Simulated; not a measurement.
# How long does r²SCAN take for ZnSnP2?

The system is a crystal of composition ZnSnP2. A relaxation of cell and atoms at the r²SCAN+rVV10 level (8 atoms, 6×6×6 k mesh) took 58 s, on 4 threads of an Arm Neoverse V1.

Starting cell: 8 atoms, space group I4_1/amd, edges of 6.428 Å, angles of 131.4°, 131.4° and 71.1°, 18.27 Å³ per atom. Relaxation of cell and atoms, computed with an electronic-structure code. Settings: plane waves to 500 eV with PAW; a 6×6×6 k mesh; no spin polarisation. r²SCAN+rVV10 took 58 s on 4 threads of an Arm Neoverse V1. Result: relaxed volume 18.49 Å³/atom, no gap.

Starting cell: 8 atoms, space group I4_1/amd, edges of 6.994 Å, angles of 132.8°, 132.8° and 68.9°, 22.57 Å³ per atom. Relaxation of cell and atoms, computed with an electronic-structure code. Settings: plane waves to 420 eV with PAW; a 6×6×6 k mesh; no spin polarisation. PBEsol took 36 s on 4 threads of an Arm Neoverse V1. Result: relaxed volume 18.27 Å³/atom, no gap.

The r²SCAN+rVV10 run was launched with `dft run input.yaml --threads 4 --pin off --max-ram 4608MiB --backend cpu --events-out ev --progress --plain --runs-dir out`.

Times are wall-clock times, each measured once on a host shared with other jobs, which makes it rough. The times of the program are those of a development build of December 2026. The results hold for the settings shown, and need not be converged.
